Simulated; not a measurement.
# C2H7SSi at 2 levels of theory: results, times and hardware

C2H7SSi has 11 atoms, and is taken here with a charge of +1 and with spin multiplicity 1. A run at the MP2/cc-pVTZ-DK level (226 basis functions) finished in 31 s, on 4 threads of an Arm Neoverse V2. Every run below took under a minute.

Neighbour distances: Si–S 2.13 Å, Si–C 1.87 Å, Si–H 1.49 Å, C–H 1.09 Å. Single points, computed with an electronic-structure code. Each run used 4 threads of an Arm Neoverse V2.
- revPBE (cc-pVDZ, 99 functions; scalar-relativistic): 2.6 s; energy −769.12053 hartree
- MP2 (cc-pVTZ-DK, 226 functions; 12 frozen orbitals; unrestricted): 31 s; energy −768.33950 hartree, correlation energy −0.58666 hartree

No ratio is drawn from the two times, since the runs differ in settings. ⟨S²⟩ of the unrestricted determinant reaches 1.03, against 0.00 for a pure spin state.

The MP2/cc-pVTZ-DK run was launched with `dft run in.yaml --threads 4 --pin off --events-out ev --progress --plain --max-ram 10444MiB`.

Each time is the wall time of a single run on a shared host, where other jobs can slow it. The program was a development build of December 2026, and later builds may differ in speed. Unless noted, its times include a search for a lower state from other starts. The results hold for the settings shown, and need not be converged.
